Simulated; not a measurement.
# InH2OCl: results and run times by method

InH2OCl has 5 atoms, and is taken here as neutral and with spin multiplicity 1. A run at the B3LYP-D4/def2-TZVPP level (151 basis functions) finished in 2.7 s, on 2 threads of an Arm Neoverse V2. Every run below took under ten seconds.

Neighbour distances: In–O 2.02 Å, In–H 1.75 Å, O–H 0.97 Å. No bond of normal length joins InH2O and Cl, which come within 2.21 Å. Single points, run with an electronic-structure code. Settings: def2-TZVPP (151 functions); core potential. Each one ran with 2 threads of an Arm Neoverse V2.
- PBE-D4: 2.3 s; energy −726.49445 hartree
- r²SCAN-D4: 5.0 s; energy −726.74974 hartree
- B3LYP-D4: 2.7 s; energy −726.83461 hartree
- PBE0-D4: 2.4 s; energy −726.50299 hartree, HOMO–LUMO gap 2.46 eV
- ωB97M-V: 8.0 s; energy −726.61276 hartree

At the same numerical settings on the same kind of machine, r²SCAN-D4 took about 2.2 times as long as PBE-D4, and ωB97M-V about 3.5 times.

The B3LYP-D4 run was launched with `dft run in.yaml --threads 2 --pin off --events-out ev --progress --plain --max-ram 4352MiB`.

Times are wall-clock times, each measured once on a shared host, where other jobs can slow it. The times of the program are those of a development build of December 2026. Unless noted, its times include a search for a lower state from other starts. Results belong to these settings; their convergence is not shown here.
